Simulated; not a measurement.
# Timings for SnNH5: PBE, CCSD(T) and more

SnNH5 (SMILES [NH2][SnH3]) has 7 atoms, and is taken here as neutral and with spin multiplicity 3, which need not be its ground state. A run at the CCSD(T)/def2-SVP level (65 basis functions) finished in 24 s, on 1 thread of an Arm Neoverse V2. Every run below took under a minute.

Neighbour distances: Sn–N 2.03 Å, Sn–H 1.70 to 1.72 Å, N–H 1.01 Å. Single points, run with an electronic-structure code. Settings: def2-SVP (65 functions); unrestricted; core potential. Hardware for each run: 1 thread of an Arm Neoverse V2.

| Method | Energy (hartree) | Correlation energy (hartree) | Wall time | Notes |
| --- | --- | --- | --- | --- |
| BLYP | −271.70059 | – | 6.6 s |  |
| PBE | −271.70623 | – | 6.3 s |  |
| r²SCAN | −271.83171 | – | 13 s |  |
| HF | −270.44985 | – | 2.7 s |  |
| B3LYP | −271.86197 | – | 8.1 s |  |
| HSE06 | −271.71664 | – | 9.6 s |  |
| PBE0 | −271.72148 | – | 8.4 s |  |
| B2PLYP | −271.43634 | – | 8.7 s | 5 frozen orbitals |
| MP2 | −270.72260 | −0.27274 | 1.9 s | 5 frozen orbitals |
| RPA@PBE | −270.92943 | −0.52881 | 11 s | 5 frozen orbitals |
| CCSD(T) | −270.77162 | −0.32176 | 24 s | 5 frozen orbitals |

No ratio to PBE is drawn for the higher levels, because of different settings or searches for a lower state. MP2 gives 85 % of the correlation energy of CCSD(T).

The CCSD(T) run was launched with `dft run input.yaml --threads 1 --pin off --max-ram 2610MiB --events-out events.jsonl --progress --plain --runs-dir runs`.

Times are wall-clock times, each measured once on a shared host, where other jobs can slow it. The times of the program are those of a development build of December 2026. Unless noted, its times include a search for a lower state from other starts. The results hold for the settings shown, and need not be converged.
